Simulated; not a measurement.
# What SVWN5 and PBE0 cost for GaSi2H7O

GaSi2H7O has 11 atoms, and is taken here with a charge of +1 and with spin multiplicity 2. A run at the PBE0/def2-TZVPD level (243 basis functions) needed 14 s, on 2 threads of an Intel Xeon 6975P-C (Granite Rapids). Every run below took under a minute.

Neighbour distances: Ga–Si 2.43 Å, Si–O 1.66 to 1.67 Å, Ga–H 1.58 Å, Si–H 1.49 to 1.50 Å. Single point, run with an electronic-structure code. Settings: def2-TZVPD (243 functions); unrestricted. PBE0 took 14 s on 2 threads of an Intel Xeon 6975P-C (Granite Rapids). Result: energy −2582.45397 hartree.

Another geometry was used too. Neighbour distances: Ga–Si 2.43 Å, Si–O 1.63 to 1.68 Å, Ga–H 1.57 Å, Si–H 1.48 to 1.53 Å. Single point with forces, computed with an electronic-structure code. Settings: def2-mTZVPP (149 functions); unrestricted. SVWN5 took 13 s on 4 threads of an Intel Xeon at 2.6 GHz. Result: energy −2577.10404 hartree.

The PBE0/def2-TZVPD run was launched with `dft run input.yaml --threads 2 --pin off --max-ram 4350MiB --events-out events.jsonl --progress --plain --runs-dir runs`.

Times are wall-clock times, each measured once on a host shared with other jobs, which makes it rough. The program was a development build of December 2026, and later builds may differ in speed. Unless noted, its times include a search for a lower state from other starts. The results hold for the settings shown, and need not be converged.
